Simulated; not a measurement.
# Timings for C2H8O2Sn: B97 and RPA@HF

C2H8O2Sn has 13 atoms, and is taken here with a charge of +1 and with spin multiplicity 2. A run at the RPA@HF/def2-TZVP level (222 basis functions) took 40 s, on 4 threads of an Arm Neoverse V2. Every run below took under five minutes.

Neighbour distances: Sn–O 1.97 Å, Sn–C 2.12 Å, O–H 0.96 Å, C–H 1.09 Å. Single point, run with an electronic-structure code. Settings: def2-TZVP (222 functions); unrestricted; core potential. RPA@HF (8 frozen orbitals) took 40 s on 4 threads of an Arm Neoverse V2. Result: energy −444.52676 hartree, correlation energy −1.25588 hartree.

Another geometry was used too. Neighbour distances: Sn–O 2.07 Å, Sn–C 2.23 Å, O–H 1.01 Å, C–H 1.14 Å. The geometry need not be a minimum. Single point with forces, run with an electronic-structure code. Settings: ANO-RCC-VTZP (300 functions); unrestricted. B97 took 96 s on 4 threads of an Arm Neoverse V2. Result: energy −6407.69899 hartree.

The RPA@HF/def2-TZVP run was launched with `dft run in.yaml --threads 4 --pin off --events-out ev --progress --plain --max-ram 11315MiB`.

Each time is the wall time of a single run on a host shared with other jobs, which makes it rough. The times of the program are those of a development build of December 2026. Unless noted, its times include a search for a lower state from other starts. Results belong to these settings; their convergence is not shown here.
